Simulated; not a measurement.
# How long does CCSD(T) take for CH5AlGaNO?

CH5AlGaNO (SMILES [NH2][Ga]1[CH2][Al]1[OH]) has 10 atoms, and is taken here as neutral and with spin multiplicity 1. A run at the CCSD(T)/def2-TZVPP level (253 basis functions) needed 50 s, on 4 threads of an Intel Xeon 6975P-C (Granite Rapids). Every run below took under a minute.

Neighbour distances include: Ga–Al 2.39 Å, Ga–N 1.81 Å, Ga–C 2.07 Å, Al–O 1.69 Å. Single points, computed with an electronic-structure code. Each run used 4 threads of an Intel Xeon 6975P-C (Granite Rapids).

| Method | Basis | Energy (hartree) | Correlation energy (hartree) | HOMO–LUMO gap (eV) | Dipole (D) | Wall time | Notes |
| --- | --- | --- | --- | --- | --- | --- | --- |
| LDA | def2-TZVPP (253 functions) | −2333.06234 | – | 2.52 | – | 0.90 s |  |
| BLYP-D4 | def2-TZVPP (253 functions) | −2338.53753 | – | 2.60 | – | 1.3 s |  |
| B97M-V | def2-TZVPP (253 functions) | −2338.03470 | – | 2.88 | – | 4.1 s |  |
| r²SCAN-D4 | def2-TZVPP (253 functions) | −2338.37053 | – | 2.89 | 1.43 | 2.6 s | also forces |
| BHLYP-D4 | def2-TZVPP (253 functions) | −2338.38037 | – | 5.83 | – | 2.0 s |  |
| HSE06-D4 | def2-TZVPP (253 functions) | −2337.92570 | – | 3.46 | – | 2.2 s |  |
| PBE0-D4 | def2-TZVPP (253 functions) | −2337.94093 | – | 4.21 | – | 1.9 s |  |
| PBE-QIDH | def2-TZVPP (253 functions) | −2337.48467 | – | – | – | 3.7 s | 17 frozen orbitals |
| MP2 | def2-QZVPP (480 functions) | −2336.64840 | −1.22857 | – | – | 18 s | 17 frozen orbitals |
| RPA@PBE | def2-TZVPP (253 functions) | −2336.75054 | −1.46227 | – | – | 4.1 s | 17 frozen orbitals |
| CCSD(T) | def2-TZVPP (253 functions) | −2336.35116 | −0.98638 | – | – | 50 s | 17 frozen orbitals |

On like hardware and at like settings, PBE-QIDH/def2-TZVPP took about 2.9 times as long as BLYP-D4/def2-TZVPP, RPA@PBE/def2-TZVPP about 3.1 times and CCSD(T)/def2-TZVPP about 38 times. No ratio to BLYP-D4/def2-TZVPP is drawn for r²SCAN-D4/def2-TZVPP or MP2/def2-QZVPP, since the runs differ in settings.

The CCSD(T)/def2-TZVPP run was launched with `dft run in.yaml --threads 4 --pin off --events-out ev --progress --plain --max-ram 10444MiB`.

Each time is the wall time of a single run on a shared host, where other jobs can slow it. The program was a development build of December 2026, and later builds may differ in speed. Unless noted, its times include a search for a lower state from other starts. The results hold for the settings shown, and need not be converged.
